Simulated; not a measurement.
# How long does HSE06 take for Cs2Ni3S4?

The system is a crystal of composition Cs2Ni3S4. A run at the HSE06 level (18 atoms, 6×6×2 k mesh) finished in 5.2 min, on one NVIDIA H100 GPU and 4 threads of an AMD EPYC 7R13 (Zen 3). Every run below took under ten minutes.

Cell: 18 atoms, space group P6_3/mmc, edges of 5.845, 5.845 and 15.304 Å, angles of 90°, 90° and 120°, 25.16 Å³ per atom. Single points with forces, stress and bands on a path, computed with an electronic-structure code. Settings: a 6×6×2 k mesh; no spin polarisation. Hardware for each run: one NVIDIA H100 GPU and 4 threads of an AMD EPYC 7R13 (Zen 3).
- PBE (plane waves to 420 eV with PAW; also fields on a grid): 11 s; gap 0.88 eV, pressure 1.1 GPa, largest force 0.129 eV/Å
- r²SCAN (plane waves to 500 eV with PAW; also fields on a grid): 9.6 s; gap 1.16 eV, pressure 0.0 GPa, largest force 0.003 eV/Å
- HSE06 (plane waves to 420 eV with PAW): 5.2 min; gap 2.40 eV, pressure 0.6 GPa, largest force 0.064 eV/Å
- PBE0 (plane waves to 420 eV with PAW): 4.8 min; gap 3.12 eV, pressure 0.5 GPa, largest force 0.058 eV/Å

No ratio to PBE is drawn for r²SCAN, HSE06 or PBE0, since the runs differ in settings. The gap is 1.52 eV wider with HSE06 than with PBE.

Starting cell: 18 atoms, space group P6_3/mmc, edges of 5.907, 5.907 and 15.525 Å, angles of 90°, 90° and 120°, 26.06 Å³ per atom. Relaxation of cell and atoms, run with an electronic-structure code. Settings: plane waves to 500 eV with PAW; a 6×6×2 k mesh; no spin polarisation. r²SCAN took 25 s on one NVIDIA H100 GPU and 4 threads of an AMD EPYC 7R13 (Zen 3). Result: relaxed volume 25.16 Å³/atom, gap 1.16 eV.

Each time is the wall time of a single run on a shared host, where other jobs can slow it. Other jobs may have used the GPU too. The program was a development build of December 2026, and later builds may differ in speed. Gaps are read on the k mesh, which can miss the band edges. Results belong to these settings; their convergence is not shown here.
